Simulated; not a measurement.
# What PBE and CCSD(T) cost for C2HF2

C2HF2 has 5 atoms, and is taken here with a charge of −1 and with spin multiplicity 1. A run at the CCSD(T)/def2-TZVPPD level (171 basis functions) took 14 s, on 2 threads of an Intel Xeon 6975P-C (Granite Rapids). Every run below took under a minute.

Neighbour distances: C–F 1.31 Å, C–C 1.22 Å, F–H 1.09 Å. No bond of normal length joins C2F and HF, which come within 1.44 Å. Single points, run with an electronic-structure code. Settings: def2-TZVPPD (171 functions). Hardware for each run: 2 threads of an Intel Xeon 6975P-C (Granite Rapids).
- PBE-D4: 0.80 s; energy −276.27965 hartree
- r²SCAN-D4: 1.4 s; energy −276.42568 hartree
- B3LYP-D4: 1.1 s; energy −276.56743 hartree
- PBE0-D4: 1.0 s; energy −276.27072 hartree, HOMO–LUMO gap 5.96 eV
- ωB97M-V: 2.9 s; energy −276.48113 hartree
- CCSD(T) (4 frozen orbitals): 14 s; energy −276.09355 hartree, correlation energy −0.87955 hartree

On like hardware and at like settings, ωB97M-V took about 2.0 times as long as r²SCAN-D4, and CCSD(T) about 10 times.

The CCSD(T) run was launched with `dft run in.yaml --threads 2 --pin off --events-out ev --progress --plain --max-ram 4352MiB`.

Each time is the wall time of a single run on a shared host, where other jobs can slow it. The times of the program are those of a development build of December 2026. Unless noted, its times include a search for a lower state from other starts. The results hold for the settings shown, and need not be converged.
